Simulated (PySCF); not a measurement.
C6H9NO2: results and run times by method

C6H9NO2 (SMILES COC(=O)C(C)CC#N) has 18 atoms, and is taken here as neutral and with spin multiplicity 1. An NMR calculation at the PBE0/pcSseg-1 level (198 basis functions) needed 42 s in PySCF, on 1 thread of an Arm Neoverse V1. Every run below took under a minute.

Neighbour distances: C–O 1.20 to 1.42 Å, C–N 1.14 Å, C–C 1.44 to 1.54 Å, C–H 1.09 Å. NMR calculations, run with PySCF 2.14.0 (with in-house routines). Settings: density fitting. Each one ran with 1 thread of an Arm Neoverse V1.

Method  Basis                     Mean C shielding (ppm)  Mean H shielding (ppm)  HOMO–LUMO gap (eV)  Wall time  Notes
BLYP    STO-3G (54 functions)     175.3                   30.81                   5.08                11 s
PBE0    pcSseg-1 (198 functions)  112.4                   29.14                   8.32                42 s       also field gradients and fields on a grid

No cost ratio is given, since the runs differ in settings.

Each time is the wall time of a single run on a shared host, where other jobs can slow it. The results hold for the settings shown, and need not be converged.
